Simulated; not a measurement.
# What PBE and CCSD(T) cost for CH5ClOSSi

CH5ClOSSi (SMILES CO[SiH](S)Cl) has 10 atoms, and is taken here as neutral and with spin multiplicity 1. A run at the CCSD(T)/cc-pV(Q+d)Z level (452 basis functions) needed 34 s, on one NVIDIA H100 GPU and 2 threads of an AMD EPYC 7R13 (Zen 3). Every run below took under five minutes.

Neighbour distances include: Si–Cl 2.04 Å, Si–S 2.12 Å, Si–O 1.63 Å, C–O 1.41 Å. Single points, run with an electronic-structure code.

| Method | Basis | Energy (hartree) | Correlation energy (hartree) | HOMO–LUMO gap (eV) | Dipole (D) | Wall time | Hardware | Notes |
| --- | --- | --- | --- | --- | --- | --- | --- | --- |
| LDA | def2-TZVPP (258 functions) | −1259.48887 | – | 5.70 | – | 2.9 s | 2 threads, AMD EPYC 7R13 (Zen 3) |  |
| BLYP-D4 | def2-TZVPP (258 functions) | −1264.40106 | – | 5.67 | – | 4.0 s | 2 threads, AMD EPYC 7R13 (Zen 3) |  |
| B97M-V | def2-TZVPP (258 functions) | −1264.11502 | – | 6.38 | – | 15 s | 2 threads, AMD EPYC 7R13 (Zen 3) |  |
| r²SCAN-D4 | def2-TZVPP (258 functions) | −1264.28857 | – | 6.37 | 1.95 | 9.5 s | 2 threads, AMD EPYC 7R13 (Zen 3) | also forces |
| BHLYP-D4 | def2-TZVPP (258 functions) | −1264.38013 | – | 10.04 | – | 9.0 s | 2 threads, AMD EPYC 7R13 (Zen 3) |  |
| HSE06-D4 | def2-TZVPP (258 functions) | −1263.86803 | – | 7.19 | – | 7.0 s | 2 threads, AMD EPYC 7R13 (Zen 3) |  |
| PBE0-D4 | def2-TZVPP (258 functions) | −1263.89601 | – | 7.98 | – | 6.5 s | 2 threads, AMD EPYC 7R13 (Zen 3) |  |
| PBE-QIDH | def2-TZVPP (258 functions) | −1263.62245 | – | – | – | 11 s | 2 threads, AMD EPYC 7R13 (Zen 3) | 17 frozen orbitals |
| MP2 | def2-QZVPP (474 functions) | −1262.82899 | −0.97094 | – | – | 21 s | 1 × NVIDIA H100 + 2 threads, AMD EPYC 7R13 (Zen 3) | 17 frozen orbitals |
| RPA@PBE | def2-TZVPP (258 functions) | −1263.23666 | −1.48238 | – | – | 12 s | 2 threads, AMD EPYC 7R13 (Zen 3) | 17 frozen orbitals |
| CCSD(T) | cc-pV(D+d)Z (122 functions) | −1262.51672 | −0.77092 | – | – | 16 s | 2 threads, AMD EPYC 7R13 (Zen 3) | 17 frozen orbitals |
| CCSD(T) | cc-pV(Q+d)Z (452 functions) | −1262.91742 | −1.06198 | – | – | 34 s | 1 × NVIDIA H100 + 2 threads, AMD EPYC 7R13 (Zen 3) | 17 frozen orbitals |

At the same numerical settings on the same kind of machine, PBE-QIDH/def2-TZVPP took about 1.6 times as long as HSE06-D4/def2-TZVPP. No ratio to HSE06-D4/def2-TZVPP is drawn for the other higher levels, because of different hardware or settings or possibly different loads on the hosts. A busy host probably lengthened the run of MP2/def2-QZVPP.

Neighbour distances at the start include: Si–Cl 2.07 Å, Si–S 2.15 Å, Si–O 1.67 Å, C–O 1.42 Å. Geometry optimisations, run with an electronic-structure code.

| Method | Basis | Energy (hartree) | Dipole (D) | Wall time | Hardware |
| --- | --- | --- | --- | --- | --- |
| PBE-D4 | def2-SVP (107 functions) | −1263.24268 | 1.87 | 19 s | 1 thread, Arm Neoverse V2 |
| r²SCAN-D4 | def2-SVP (107 functions) | −1263.74542 | 2.07 | 1.8 min | 1 thread, Arm Neoverse V2 |
| PBE0-D4 | def2-TZVP (203 functions) | −1263.89405 | 1.97 | 57 s | 1 × NVIDIA H100 + 2 threads, AMD EPYC 7R13 (Zen 3) |

No ratio to PBE-D4/def2-SVP is drawn for r²SCAN-D4/def2-SVP or PBE0-D4/def2-TZVP, because of different hardware or settings or possibly different numbers of steps.

The CCSD(T)/cc-pV(Q+d)Z run was launched with `dft run in.yaml --threads 2 --pin off --events-out ev --progress --plain --max-ram 32768MiB --backend cuda --devices 0, --max-vram 18GiB`.

Times are wall-clock times, each measured once on a host shared with other jobs, which makes it rough. Other jobs may have used the GPU too. The times of the program are those of a development build of December 2026. Unless noted, its times include a search for a lower state from other starts. The results hold for the settings shown, and need not be converged.
